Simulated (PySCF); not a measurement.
# The cost of calculations on C2H7LiO

C2H7LiO has 11 atoms, and is taken here as neutral and with spin multiplicity 1. An NMR calculation at the PBE0/pcSseg-2 level (227 basis functions) took 38 s in PySCF, on 1 thread of an Intel Xeon Platinum 8259CL (Cascade Lake). Every run below took under a minute.

Neighbour distances include: C–O 1.42 Å, Li–O 1.90 Å, Li–C 1.99 Å, O–H 0.96 Å. TDDFT calculation with polarisability, run with PySCF 2.14.0 (with in-house routines). Settings: def2-SVPD (131 functions); density fitting. CAM-B3LYP (6 singlets and 2 triplets) took 16 s on 1 thread of an Intel Xeon Platinum 8259CL (Cascade Lake). Result: lowest singlet excitation 3.40 eV, HOMO–LUMO gap 5.76 eV.

The geometry is the same as above. NMR calculation with field gradients and a triplet excitation, computed with PySCF 2.14.0 (with in-house routines). Settings: pcSseg-2 (227 functions); density fitting. PBE0 took 38 s on 1 thread of an Intel Xeon Platinum 8259CL (Cascade Lake). Result: mean C shielding 171.7 ppm, mean H shielding 30.37 ppm, HOMO–LUMO gap 3.96 eV.

Times are wall-clock times, each measured once on a shared host, where other jobs can slow it. The results hold for the settings shown, and need not be converged.
